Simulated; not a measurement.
The cost of calculations on LiCu4

The system is a crystal of composition LiCu4. A run at the r²SCAN level (5 atoms, 12×12×12 k mesh) needed 80 s, on 1 thread of an Arm Neoverse V2. Every run below took under five minutes.

Starting cell: 5 atoms, space group R-3m, edges of 4.757 Å, angles of 56.3°, 13.91 Å³ per atom. Relaxation of cell and atoms, computed with an electronic-structure code. Settings: plane waves to 420 eV with PAW; a 4×4×4 k mesh; no spin polarisation. PBE took 32 s on 1 thread of an Arm Neoverse V2. Result: relaxed volume 18.07 Å³/atom, no gap.

Another cell: 5 atoms, space group R-3m, edges of 10.723 Å, angles of 13.8°, 12.23 Å³ per atom. Single point with forces and stress, run with an electronic-structure code. Settings: plane waves to 500 eV with PAW; a 12×12×12 k mesh; no spin polarisation. r²SCAN took 80 s on 1 thread of an Arm Neoverse V2. Result: no gap, pressure −4.6 GPa, largest force 0.175 eV/Å.

The r²SCAN run was launched with:
    dft run input.yaml --threads 1 --pin off --max-ram 2560MiB --backend cpu --events-out ev --progress --plain --runs-dir out

Times are wall-clock times, each measured once on a shared host, where other jobs can slow it. The times of the program are those of a development build of December 2026. The results hold for the settings shown, and need not be converged.
